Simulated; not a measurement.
# C3H6AlNO: results and run times by method

C3H6AlNO (SMILES N[C]([AlH2])=CC=O) has 12 atoms, and is taken here as neutral and with spin multiplicity 1. A run at the CCSD(T)/def2-TZVPP level (281 basis functions) needed 4.9 min, on 4 threads of an Arm Neoverse V1. Every run below took under ten minutes.

Neighbour distances include: Al–C 1.96 Å, C–O 1.21 Å, C–N 1.35 Å, C–C 1.37 to 1.44 Å. Single points, computed with an electronic-structure code. Hardware for each run: 4 threads of an Arm Neoverse V1.

| Method | Basis | Energy (hartree) | Correlation energy (hartree) | HOMO–LUMO gap (eV) | Dipole (D) | Wall time | Notes |
| --- | --- | --- | --- | --- | --- | --- | --- |
| PBE-D4 | def2-TZVPP (281 functions) | −489.97576 | – | 2.22 | 5.09 | 3.5 s | also forces |
| r²SCAN-D4 | def2-TZVPP (281 functions) | −490.23716 | – | 2.69 | 5.23 | 6.5 s | also forces |
| PBE0-D4 | def2-TZVPP (281 functions) | −490.00454 | – | 4.36 | – | 3.9 s |  |
| ωB97M-V | def2-TZVPP (281 functions) | −490.28658 | – | 8.14 | 5.23 | 15 s | also forces |
| ωB97X-V | def2-TZVPP (281 functions) | −490.27871 | – | 8.42 | – | 10 s |  |
| B2PLYP | def2-TZVPP (281 functions) | −490.08671 | – | – | – | 8.5 s | 10 frozen orbitals |
| MP2 | def2-QZVPP (535 functions) | −489.47271 | −1.06167 | – | – | 37 s | 10 frozen orbitals |
| CCSD(T) | def2-TZVPP (281 functions) | −489.46498 | −1.07228 | – | – | 4.9 min | 10 frozen orbitals |

On like hardware and at like settings, r²SCAN-D4/def2-TZVPP took about 1.9 times as long as PBE-D4/def2-TZVPP, and ωB97M-V/def2-TZVPP about 4.2 times. No ratio to PBE-D4/def2-TZVPP is drawn for the other higher levels, since the runs differ in settings.

The CCSD(T)/def2-TZVPP run was launched with `dft run in.yaml --threads 4 --pin off --events-out ev --progress --plain --max-ram 10444MiB`.

Each time is the wall time of a single run on a shared host, where other jobs can slow it. The times of the program are those of a development build of December 2026. Unless noted, its times include a search for a lower state from other starts. Results belong to these settings; their convergence is not shown here.
